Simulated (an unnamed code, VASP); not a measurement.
# H16O8 at 2 levels of theory: results, times and hardware

The system is a disordered cell of composition H16O8. A relaxation of the atoms at the r²SCAN-D3(BJ) level (24 atoms, 1×1×1 k mesh) finished in 4.6 min in the unnamed code, on 1 thread of an Arm Neoverse V2.

Starting cell: 24 atoms, edges of 6.415 Å, angles of 90°, 11.00 Å³ per atom. Relaxation of the atoms, computed with the unnamed code. Further output: fields on a grid. Settings: plane waves to 500 eV with PAW; a 1×1×1 k mesh; no spin polarisation. r²SCAN-D3(BJ) took 4.6 min on 1 thread of an Arm Neoverse V2. Result: gap 5.80 eV.

Another structure of this composition: 24 atoms, edges of 6.214 Å, angles of 90°, 10.00 Å³ per atom. Single point with forces and stress, computed with VASP 6.6.1. Settings: plane waves to 520 eV with PAW (H, O); a 1×1×1 k mesh; no spin polarisation; PBE-D3(BJ). Result: pressure 0.3 GPa, largest force 0.147 eV/Å.

A busy host probably lengthened the run of PBE-D3(BJ).

The r²SCAN-D3(BJ) run was launched with `dft run input.yaml --threads 1 --pin off --max-ram 3072MiB --backend cpu --events-out ev --progress --plain --runs-dir out`.

Times are wall-clock times, each measured once on a shared host, where other jobs can slow it. The times of the unnamed code are those of a development build of December 2026. Gaps lie between the cell's highest filled and lowest empty level on the k mesh. The 1×1×1 mesh is coarse, and a denser one would cost more. The results hold for the settings shown, and need not be converged.
